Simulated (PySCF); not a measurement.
# C6H4BClF2: results and run times by method

C6H4BClF2 (SMILES FB(F)c1cccc(Cl)c1) has 14 atoms, and is taken here as neutral and with spin multiplicity 1. An NMR calculation at the PBE0/pcSseg-1 level (197 basis functions) finished in 39 s in PySCF, on 1 thread of an Arm Neoverse V1. Every run below took under a minute.

Neighbour distances include: C–Cl 1.73 Å, B–F 1.32 Å, C–C 1.39 to 1.40 Å, B–C 1.55 Å. NMR calculations, computed with PySCF 2.14.0 (with in-house routines). Settings: pcSseg-1 (197 functions); density fitting. Hardware for each run: 1 thread of an Arm Neoverse V1.
- B97-2: 29 s; mean C shielding 47.6 ppm, mean H shielding 23.67 ppm, HOMO–LUMO gap 5.48 eV
- PBE0 (also field gradients and fields on a grid): 39 s; mean C shielding 45.1 ppm, mean H shielding 23.49 ppm, HOMO–LUMO gap 5.73 eV

No ratio is drawn from the two times, since the runs differ in settings.

Times are wall-clock times, each measured once on a host shared with other jobs, which makes it rough. The results hold for the settings shown, and need not be converged.
